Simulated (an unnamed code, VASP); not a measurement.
# What r²SCAN cost for InSbSe4

The system is a crystal of composition InSbSe4. A relaxation of cell and atoms at the r²SCAN+rVV10 level (6 atoms, 6×6×6 k mesh) finished in 1.9 min in the unnamed code, on 2 threads of an Arm Neoverse V1.

Starting cell: 6 atoms, space group R-3m, edges of 6.603 Å, angles of 46.6°, 23.11 Å³ per atom. Relaxation of cell and atoms, computed with the unnamed code. Settings: plane waves to 500 eV with PAW; a 6×6×6 k mesh; no spin polarisation. r²SCAN+rVV10 took 1.9 min on 2 threads of an Arm Neoverse V1. Result: relaxed volume 23.77 Å³/atom, no gap.

The cell is the same as at the start above. Single point with forces, stress and fields on a grid, computed with VASP 6.6.1. Settings: plane waves to 520 eV with PAW (In_d, Sb, Se); a 6×6×6 k mesh; no spin polarisation. PBEsol result: no gap, pressure 0.0 GPa, largest force 0.014 eV/Å.

The r²SCAN+rVV10 run was launched with `dft run input.yaml --threads 2 --pin off --max-ram 2211MiB --backend cpu --events-out ev --progress --plain --runs-dir out`.

Times are wall-clock times, each measured once on a host shared with other jobs, which makes it rough. The times of the unnamed code are those of a development build of December 2026. The results hold for the settings shown, and need not be converged.
